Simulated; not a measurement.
# The cost of calculations on CH3B2Si

CH3B2Si has 7 atoms, and is taken here as neutral and with spin multiplicity 2. A run at the CCSD(T)/def2-TZVPP level (177 basis functions) finished in 1.7 min, on 2 threads of an Arm Neoverse V2.

Neighbour distances include: Si–C 1.84 Å, B–Si 1.88 to 1.91 Å, B–C 1.40 Å, C–H 1.08 Å. Single points, run with an electronic-structure code. Settings: def2-TZVPP (177 functions); unrestricted. Each one ran with 2 threads of an Arm Neoverse V2.
- PBE-D4: 3.0 s; energy −378.69250 hartree
- r²SCAN-D4: 7.5 s; energy −378.88766 hartree
- B3LYP-D4: 4.3 s; energy −379.00498 hartree
- PBE0-D4: 4.4 s; energy −378.72731 hartree
- ωB97M-V: 16 s; energy −378.89509 hartree
- CCSD(T) (8 frozen orbitals): 1.7 min; energy −378.28433 hartree, correlation energy −0.50742 hartree

No ratio to PBE-D4 is drawn for the higher levels, because of different settings or searches for a lower state. ⟨S²⟩ of the unrestricted determinant reaches 0.92, against 0.75 for a pure spin state.

The CCSD(T) run was launched with `dft run in.yaml --threads 2 --pin off --events-out ev --progress --plain --max-ram 4352MiB`.

Each time is the wall time of a single run on a shared host, where other jobs can slow it. The times of the program are those of a development build of December 2026. Unless noted, its times include a search for a lower state from other starts. The results hold for the settings shown, and need not be converged.
